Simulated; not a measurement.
# What BLYP and CCSD(T) cost for CH8AlNOSi

CH8AlNOSi (SMILES [NH2][AlH][CH2][SiH2]O) has 13 atoms, and is taken here as neutral and with spin multiplicity 1. A run at the CCSD(T)/def2-TZVPP level (289 basis functions) took 4.2 min, on 4 threads of an Arm Neoverse V1.

Neighbour distances include: Si–O 1.66 Å, Al–N 1.76 Å, Si–C 1.84 Å, Al–C 1.96 Å. Single points, run with an electronic-structure code. Each run used 4 threads of an Arm Neoverse V1.

| Method | Basis | Energy (hartree) | Correlation energy (hartree) | HOMO–LUMO gap (eV) | Dipole (D) | Wall time | Notes |
| --- | --- | --- | --- | --- | --- | --- | --- |
| BLYP-D4 | def2-TZVPP (289 functions) | −704.96753 | – | 4.87 | – | 2.7 s |  |
| revPBE-D4 | def2-TZVPP (289 functions) | −704.85917 | – | 4.93 | – | 2.7 s |  |
| B97M-V | def2-TZVPP (289 functions) | −704.85010 | – | 5.36 | – | 13 s |  |
| r²SCAN-D4 | def2-TZVPP (289 functions) | −704.86476 | – | 5.51 | 1.30 | 6.5 s | also forces |
| HSE06-D4 | def2-TZVPP (289 functions) | −704.55861 | – | 6.22 | – | 4.7 s |  |
| LC-ωPBE | def2-TZVPP (289 functions) | −704.73566 | – | 11.88 | – | 3.5 s |  |
| PBE0-D4 | def2-TZVPP (289 functions) | −704.58100 | – | 6.99 | – | 4.2 s |  |
| PBE-QIDH | def2-TZVPP (289 functions) | −704.38180 | – | – | – | 8.0 s | 13 frozen orbitals |
| MP2 | def2-QZVPP (551 functions) | −703.81287 | −0.90208 | – | – | 33 s | 13 frozen orbitals |
| RPA@PBE | def2-TZVPP (289 functions) | −704.23077 | −1.40615 | – | – | 9.0 s | 13 frozen orbitals |
| CCSD(T) | def2-TZVPP (289 functions) | −703.80428 | −0.91857 | – | – | 4.2 min | 13 frozen orbitals |

With matching settings and hardware, PBE-QIDH/def2-TZVPP took about 3.0 times as long as BLYP-D4/def2-TZVPP, RPA@PBE/def2-TZVPP about 3.3 times and CCSD(T)/def2-TZVPP about 93 times. No ratio to BLYP-D4/def2-TZVPP is drawn for r²SCAN-D4/def2-TZVPP or MP2/def2-QZVPP, since the runs differ in settings.

The CCSD(T)/def2-TZVPP run was launched with `dft run in.yaml --threads 4 --pin off --events-out ev --progress --plain --max-ram 10444MiB`.

Each time is the wall time of a single run on a shared host, where other jobs can slow it. The program was a development build of December 2026, and later builds may differ in speed. Unless noted, its times include a search for a lower state from other starts. The results hold for the settings shown, and need not be converged.
